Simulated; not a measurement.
# C3H8ClNSi2 at 2 levels of theory: results, times and hardware

C3H8ClNSi2 (SMILES [SiH3]N([SiH2]Cl)C1=CC1) has 15 atoms, and is taken here as neutral and with spin multiplicity 1. A run at the r²SCAN-D4/def2-SVP level (150 basis functions) finished in 4.8 s, on 2 threads of an Intel Xeon at 2.7 GHz. Every run below took under ten seconds.

Neighbour distances include: Si–Cl 2.00 Å, Si–N 1.75 to 1.76 Å, C–N 1.36 Å, C–C 1.30 to 1.51 Å. Single points, computed with an electronic-structure code. Hardware for each run: 2 threads of an Intel Xeon at 2.7 GHz.

| Method | Basis | Energy (hartree) | HOMO–LUMO gap (eV) | Wall time | Notes |
| --- | --- | --- | --- | --- | --- |
| r²SCAN-D4 | def2-SVP (150 functions) | −1212.42367 | 4.95 | 4.8 s | no search from other starts |
| HF | STO-3G (55 functions) | −1196.39187 | – | 0.77 s |  |

No ratio is drawn from the two times, since the runs differ in settings.

The r²SCAN-D4/def2-SVP run was launched with `dft run input.yaml --threads 2 --pin off --max-ram 5220MiB --events-out events.jsonl --progress --plain --runs-dir runs`.

Times are wall-clock times, each measured once on a shared host, where other jobs can slow it. The times of the program are those of a development build of December 2026. Unless noted, its times include a search for a lower state from other starts. Results belong to these settings; their convergence is not shown here.
